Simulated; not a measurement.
# The cost of calculations on GeS

The system is a crystal of composition GeS. A run at the G₀W₀@PBE level (4 atoms, 4×4×4 k mesh) finished in 28 s, on one NVIDIA H100 GPU and 2 threads of an AMD EPYC 7R13 (Zen 3). Every run below took under five minutes.

Cell: 4 atoms, space group Cmcm, edges of 5.858, 5.858 and 3.862 Å, angles of 90°, 90° and 141.4°, 20.65 Å³ per atom. Single points, run with an electronic-structure code. Settings: no spin polarisation.

| Method | Basis | k mesh | Gap (eV) | Pressure (GPa) | Largest force (eV/Å) | Wall time | Hardware | Notes |
| --- | --- | --- | --- | --- | --- | --- | --- | --- |
| PBE | all-electron LAPW | 4×4×4 | 1.02 | 1.5 | 0.227 | 28 s | 2 threads, Intel Xeon at 2.5 GHz (Skylake/Cascade Lake) | also forces and stress |
| r²SCAN | PAW, 500 eV | 7×7×7 | 0.94 | 0.1 | 0.006 | 29 s | 1 thread, Intel Xeon at 2.3 GHz | also forces, stress, bands on a path and band characters |
| HSE06 | PAW, 420 eV | 6×6×6 | 0.96 | −0.1 | 0.050 | 54 s | 1 × NVIDIA H100 + 2 threads, AMD EPYC 7R13 (Zen 3) | also forces, stress, bands on a path and fields on a grid |
| PBE0 | PAW, 420 eV | 6×6×6 | 1.57 | 0.0 | 0.080 | 82 s | 1 × NVIDIA H100 + 2 threads, AMD EPYC 7R13 (Zen 3) | also forces, stress, bands on a path and fields on a grid |
| G₀W₀@HSE06 | PAW, 420 eV | 4×4×4 | 1.45 | – | – | 29 s | 1 × NVIDIA H100 + 2 threads, AMD EPYC 7R13 (Zen 3) | 246 empty bands; screening to 120 eV; contour deformation |
| G₀W₀@PBE | PAW, 420 eV | 4×4×4 | 1.34 | – | – | 28 s | 1 × NVIDIA H100 + 2 threads, AMD EPYC 7R13 (Zen 3) | 611 empty bands; screening to 220 eV; contour deformation |
| G₀W₀@PBEsol | PAW, 420 eV | 4×4×4 | 1.34 | – | – | 42 s | 1 × NVIDIA H100 + 2 threads, AMD EPYC 7R13 (Zen 3) | 611 empty bands; screening to 220 eV; contour deformation |

No ratio to PBE is drawn for the higher levels, since the runs differ in hardware and settings. The 1.45 eV of G₀W₀@HSE06 is a quasiparticle gap; its starting point has 1.49 eV.

Starting cell: 4 atoms, space group Cmcm, edges of 5.858, 5.858 and 3.862 Å, angles of 90°, 90° and 141.4°, 20.65 Å³ per atom. Relaxations of cell and atoms, computed with an electronic-structure code. Settings: no spin polarisation.

| Method | Basis | k mesh | Relaxed volume (Å³/atom) | Gap (eV) | Wall time | Hardware |
| --- | --- | --- | --- | --- | --- | --- |
| PBE-D3(BJ) | PAW, 420 eV | 10×10×10 | 19.42 | 0.35 | 2.1 min | 2 threads, Arm Neoverse N1 |
| r²SCAN | PAW, 500 eV | 8×8×8 | 20.75 | 0.73 | 2.2 min | 1 thread, Arm Neoverse V1 |

No cost ratio is given, since the runs differ in hardware and settings.

The r²SCAN (relaxation) run was launched with `dft run input.yaml --threads 1 --pin off --max-ram 2560MiB --backend cpu --events-out ev --progress --plain --runs-dir out`.

Times are wall-clock times, each measured once on a shared host, where other jobs can slow it. Other jobs may have used the GPU too. The program was a development build of December 2026, and later builds may differ in speed. Gaps are read on the k mesh, which can miss the band edges. The results hold for the settings shown, and need not be converged.
